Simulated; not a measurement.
# How long does r²SCAN take for Al3Sn2?

The system is a crystal of composition Al3Sn2. A relaxation of cell and atoms at the r²SCAN level (5 atoms, 6×6×4 k mesh) needed 3.0 min, on 1 thread of an Intel Xeon at 2.5 GHz (Skylake/Cascade Lake). Every run below took under five minutes.

Starting cell: 5 atoms, space group P-3m1, edges of 4.163, 4.163 and 5.064 Å, angles of 90°, 90° and 120°, 15.20 Å³ per atom. Relaxation of cell and atoms, run with an electronic-structure code. Settings: plane waves to 500 eV with PAW; a 6×6×4 k mesh; no spin polarisation. r²SCAN took 3.0 min on 1 thread of an Intel Xeon at 2.5 GHz (Skylake/Cascade Lake). Result: relaxed volume 22.87 Å³/atom, no gap.

Starting cell: 5 atoms, space group P-3m1, edges of 4.492, 4.492 and 6.650 Å, angles of 90°, 90° and 120°, 23.25 Å³ per atom. Relaxation of cell and atoms, run with an electronic-structure code. Settings: plane waves to 420 eV with PAW; a 12×12×6 k mesh; no spin polarisation. PBE took 30 s on 1 thread of an AMD EPYC 9R45 (Zen 5). Result: relaxed volume 23.24 Å³/atom, no gap.

The r²SCAN run was launched with `dft run input.yaml --threads 1 --pin off --max-ram 2560MiB --backend cpu --events-out ev --progress --plain --runs-dir out`.

Each time is the wall time of a single run on a host shared with other jobs, which makes it rough. The program was a development build of December 2026, and later builds may differ in speed. Results belong to these settings; their convergence is not shown here.
